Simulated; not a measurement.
# The cost of calculations on C2H11NSiZn

C2H11NSiZn has 16 atoms, and is taken here as neutral and with spin multiplicity 1. A run at the CCSD(T)/def2-TZVPP level took 8.5 s, on one NVIDIA H100 GPU and 2 threads of an AMD EPYC 7R13 (Zen 3).

Neighbour distances include: Zn–N 2.35 Å, Zn–C 1.97 Å, Si–N 1.77 Å, Si–H 1.49 to 1.50 Å. Single points, computed with an electronic-structure code. Settings: def2-TZVPP. Each one ran with one NVIDIA H100 GPU and 2 threads of an AMD EPYC 7R13 (Zen 3).

| Method | Energy (hartree) | Dipole (D) | Wall time | Notes |
| --- | --- | --- | --- | --- |
| PBE-D4 | −2205.94533 | 3.14 | 2.0 s | also forces |
| r²SCAN-D4 | −2206.42742 | 3.23 | 2.5 s | also forces |
| B3LYP-D4 | −2206.65498 | 3.23 | 2.1 s | also forces |
| PBE0-D4 | −2206.01492 | 3.24 | 2.1 s | also forces |
| ωB97M-V | −2206.34103 | 3.27 | 3.5 s | also forces |
| B2PLYP | −2206.11881 | – | 2.7 s |  |
| MP2 | −2204.97063 | – | 2.2 s |  |
| CCSD(T) | −2204.99172 | – | 8.5 s |  |

No ratio to PBE-D4 is drawn for the higher levels, because of different settings or a GPU on a shared host.

Each time is the wall time of a single run on a host shared with other jobs, which makes it rough. Other jobs may have used the GPU too. The program was a development build of December 2026, and later builds may differ in speed. Unless noted, its times include a search for a lower state from other starts. Results belong to these settings; their convergence is not shown here.
